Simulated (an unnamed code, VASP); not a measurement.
# TlS: results and run times by method

The system is a crystal of composition TlS. A relaxation of cell and atoms at the r²SCAN+rVV10 level (4 atoms, 6×6×6 k mesh) finished in 72 min in VASP, with 1 MPI rank on an Intel Xeon.

Starting cell: 4 atoms, space group Cmcm, edges of 6.416, 6.416 and 4.082 Å, angles of 90°, 90° and 145.4°, 23.88 Å³ per atom. Relaxation of cell and atoms, run with VASP 6.6.1. Settings: plane waves to 550 eV with PAW (S, Tl_d); a 6×6×6 k mesh; no spin polarisation. r²SCAN+rVV10 took 72 min with 1 MPI rank on an Intel Xeon. Result: relaxed volume 24.29 Å³/atom, no gap.

The time of r²SCAN+rVV10 includes a first relaxation with PBE, which took 17 min.

Starting cell: 4 atoms, space group Cmcm, edges of 6.175, 6.175 and 4.499 Å, angles of 90°, 90° and 141.5°, 26.71 Å³ per atom. Relaxation of cell and atoms, computed with the unnamed code. Further output: fields on a grid. Settings: plane waves to 420 eV with PAW; a 6×6×6 k mesh; no spin polarisation; PBEsol. Result: relaxed volume 23.88 Å³/atom, no gap.

Each step of the r²SCAN+rVV10 run was launched with `mpirun -np 1 vasp_std > vasp.out`.

Times are wall-clock times, each measured once on a shared host, where other jobs can slow it. The unnamed code was a development build of December 2026. The results hold for the settings shown, and need not be converged.
